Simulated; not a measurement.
# How long does CCSD(T) take for CH4GeO?

CH4GeO has 7 atoms, and is taken here as neutral and with spin multiplicity 1. A run at the CCSD(T)/def2-TZVPP level (166 basis functions) took 8.0 s, on 4 threads of an Intel Xeon 6975P-C (Granite Rapids). Every run below took under ten seconds.

Neighbour distances: Ge–O 2.12 Å, C–O 1.21 Å, Ge–H 1.59 to 1.61 Å, C–H 1.10 Å. The geometry need not be a minimum. Single points, run with an electronic-structure code. Hardware for each run: 4 threads of an Intel Xeon 6975P-C (Granite Rapids).

| Method | Basis | Energy (hartree) | Correlation energy (hartree) | HOMO–LUMO gap (eV) | Wall time | Notes |
| --- | --- | --- | --- | --- | --- | --- |
| BLYP-D4 | def2-TZVPP (166 functions) | −2192.76154 | – | – | 0.70 s |  |
| PBE-D4 | def2-TZVPP (166 functions) | −2192.27333 | – | – | 0.65 s |  |
| B97M-V | def2-TZVPP (166 functions) | −2192.30672 | – | – | 2.3 s |  |
| r²SCAN-D4 | def2-TZVPP (166 functions) | −2192.64367 | – | – | 1.0 s |  |
| B3LYP-D4 | def2-TZVPP (166 functions) | −2192.77963 | – | – | 0.80 s |  |
| PBE0-D4 | def2-TZVPP (166 functions) | −2192.32365 | – | 3.26 | 0.80 s |  |
| ωB97M-V | def2-TZVPP (166 functions) | −2192.55339 | – | – | 2.0 s |  |
| PBE-QIDH | def2-TZVPP (166 functions) | −2191.96994 | – | – | 1.5 s | 11 frozen orbitals |
| MP2 | def2-QZVPP (323 functions) | −2191.39243 | −0.93713 | – | 5.5 s | 11 frozen orbitals |
| RPA@PBE | def2-TZVPP (166 functions) | −2191.39242 | −1.04727 | – | 1.6 s | 11 frozen orbitals |
| CCSD(T) | def2-TZVPP (166 functions) | −2191.10031 | −0.69285 | – | 8.0 s | 11 frozen orbitals |

On like hardware and at like settings, PBE-QIDH/def2-TZVPP took about 0.66 times as long as B97M-V/def2-TZVPP, RPA@PBE/def2-TZVPP about 0.73 times and CCSD(T)/def2-TZVPP about 3.5 times. A ratio under one can come from fewer iterations or a quieter host. No ratio to B97M-V/def2-TZVPP is drawn for B3LYP-D4/def2-TZVPP, PBE0-D4/def2-TZVPP or MP2/def2-QZVPP, because of different settings or a very short run.

The CCSD(T)/def2-TZVPP run was launched with `dft run in.yaml --threads 4 --pin off --events-out ev --progress --plain --max-ram 9574MiB`.

Each time is the wall time of a single run on a shared host, where other jobs can slow it. The program was a development build of December 2026, and later builds may differ in speed. Unless noted, its times include a search for a lower state from other starts. The results hold for the settings shown, and need not be converged.
